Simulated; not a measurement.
# CH5BSi2: results and run times by method

CH5BSi2 has 9 atoms, and is taken here as neutral and with spin multiplicity 1. A run at the CCSD(T)/def2-TZVPP level (216 basis functions) took 73 s, on 2 threads of an Arm Neoverse V2. Every run below took under five minutes.

Neighbour distances include: Si–Si 2.36 Å, Si–C 1.73 to 1.80 Å, B–Si 1.98 to 2.24 Å, Si–H 1.48 to 1.69 Å. Single points, computed with an electronic-structure code. Settings: def2-TZVPP (216 functions). Each one ran with 2 threads of an Arm Neoverse V2.

| Method | Energy (hartree) | Correlation energy (hartree) | HOMO–LUMO gap (eV) | Wall time | Notes |
| --- | --- | --- | --- | --- | --- |
| PBE-D4 | −644.51197 | – | – | 3.0 s |  |
| r²SCAN-D4 | −644.80277 | – | – | 7.0 s |  |
| B3LYP-D4 | −644.95209 | – | – | 4.3 s |  |
| PBE0-D4 | −644.57331 | – | 5.12 | 4.5 s |  |
| ωB97M-V | −644.81410 | – | – | 14 s |  |
| CCSD(T) | −643.83582 | −0.59193 | – | 73 s | 12 frozen orbitals |

With matching settings and hardware, r²SCAN-D4 took about 2.3 times as long as PBE-D4, ωB97M-V about 4.5 times and CCSD(T) about 24 times.

The CCSD(T) run was launched with `dft run in.yaml --threads 2 --pin off --events-out ev --progress --plain --max-ram 4352MiB`.

Each time is the wall time of a single run on a host shared with other jobs, which makes it rough. The program was a development build of December 2026, and later builds may differ in speed. Unless noted, its times include a search for a lower state from other starts. Results belong to these settings; their convergence is not shown here.
